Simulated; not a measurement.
# The cost of calculations on MoH4SO4

MoH4SO4 has 10 atoms, and is taken here as neutral and with spin multiplicity 1. A run at the CCSD(T)/def2-SVP level (125 basis functions) needed 65 s, on 2 threads of an Arm Neoverse V1.

Neighbour distances include: Mo–S 2.52 Å, Mo–O 1.85 to 1.88 Å, S–O 1.70 Å, Mo–H 1.66 Å. Single points, computed with an electronic-structure code. Settings: core potential. Each run used 2 threads of an Arm Neoverse V1.

| Method | Basis | Energy (hartree) | Correlation energy (hartree) | Wall time | Notes |
| --- | --- | --- | --- | --- | --- |
| MP2 | def2-TZVPP (278 functions) | −768.74459 | −1.78044 | 14 s | 9 frozen orbitals |
| CCSD(T) | def2-SVP (125 functions) | −767.78383 | −1.38672 | 65 s | 9 frozen orbitals |

No cost ratio is given, since the runs differ in settings.

Another geometry was used too. Neighbour distances include: Mo–S 2.34 Å, Mo–O 1.76 to 1.93 Å, S–O 1.62 Å, Mo–H 1.58 Å. Single point, computed with an electronic-structure code. Settings: def2-SVP (125 functions); no search from other starts; core potential. r²SCAN-D4 took 4.2 s on 2 threads of an Arm Neoverse V1. Result: energy −769.23962 hartree, HOMO–LUMO gap 1.46 eV.

The CCSD(T)/def2-SVP run was launched with `dft run input.yaml --threads 2 --pin off --max-ram 5220MiB --events-out events.jsonl --progress --plain --runs-dir runs`.

Each time is the wall time of a single run on a host shared with other jobs, which makes it rough. The program was a development build of December 2026, and later builds may differ in speed. Unless noted, its times include a search for a lower state from other starts. The results hold for the settings shown, and need not be converged.
